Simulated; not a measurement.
What PBE and r²SCAN cost for HfCo

The system is a crystal of composition HfCo. A run at the r²SCAN level (4 atoms, 6×6×4 k mesh) finished in 2.1 min, on 1 thread of an Arm Neoverse V1.

Cell: 4 atoms, space group Cmcm, edges of 4.958, 4.958 and 4.180 Å, angles of 90°, 90° and 142.8°, 15.55 Å³ per atom. Single points with forces and stress, computed with an electronic-structure code. Settings: spin-polarised.

Method  Basis        k mesh   Gap (eV)  Pressure (GPa)  Largest force (eV/Å)  Net moment (μB)  Wall time  Hardware                    Notes
PBE     PAW, 420 eV  10×10×7  none      8.8             0.434                 3.20             39 s       2 threads, Arm Neoverse V2  total moment held; also fields on a grid
r²SCAN  PAW, 500 eV  6×6×4    none      1.2             0.050                 0.49             2.1 min    1 thread, Arm Neoverse V1   also populations

No cost ratio is given, since the runs differ in hardware and settings.

The r²SCAN run was launched with:
    dft run input.yaml --threads 1 --pin off --max-ram 3072MiB --backend cpu --events-out ev --progress --plain --runs-dir out

Each time is the wall time of a single run on a host shared with other jobs, which makes it rough. The program was a development build of December 2026, and later builds may differ in speed. Some runs may not have reached the lowest state. The results hold for the settings shown, and need not be converged.
